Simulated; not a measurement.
# The cost of calculations on Al2O6

Al2O6 has 8 atoms, and is taken here with a charge of −1 and with spin multiplicity 2. A geometry optimisation at the PBE0-D4/def2-TZVPPD level (336 basis functions) needed 85 s, on 4 threads of an Intel Xeon 6975P-C (Granite Rapids). Every run below took under five minutes.

Neighbour distances at the start: Al–Al 2.45 Å, Al–O 1.78 to 1.83 Å, O–O 1.48 Å. Geometry optimisations, run with an electronic-structure code. Settings: unrestricted.
- PBE-D4 (def2-SVPD, 186 functions): 49 s on 4 threads of an Arm Neoverse V1; energy −935.21000 hartree
- HF (6-31G*, 128 functions): 2.9 min on 4 threads of an Arm Neoverse V1; energy −933.14779 hartree
- PBE0-D4 (def2-TZVPPD, 336 functions): 85 s on 4 threads of an Intel Xeon 6975P-C (Granite Rapids); energy −935.88594 hartree

No ratio to PBE-D4/def2-SVPD is drawn for PBE0-D4/def2-TZVPPD, since the runs differ in hardware and settings. ⟨S²⟩ of the unrestricted determinant reaches 1.78, against 0.75 for a pure spin state.

The PBE0-D4/def2-TZVPPD run was launched with `dft run input.yaml --threads 4 --pin off --max-ram 10240MiB --backend cpu --events-out ev --progress --plain --runs-dir out`.

Times are wall-clock times, each measured once on a shared host, where other jobs can slow it. The program was a development build of December 2026, and later builds may differ in speed. Unless noted, its times include a search for a lower state from other starts. The results hold for the settings shown, and need not be converged.
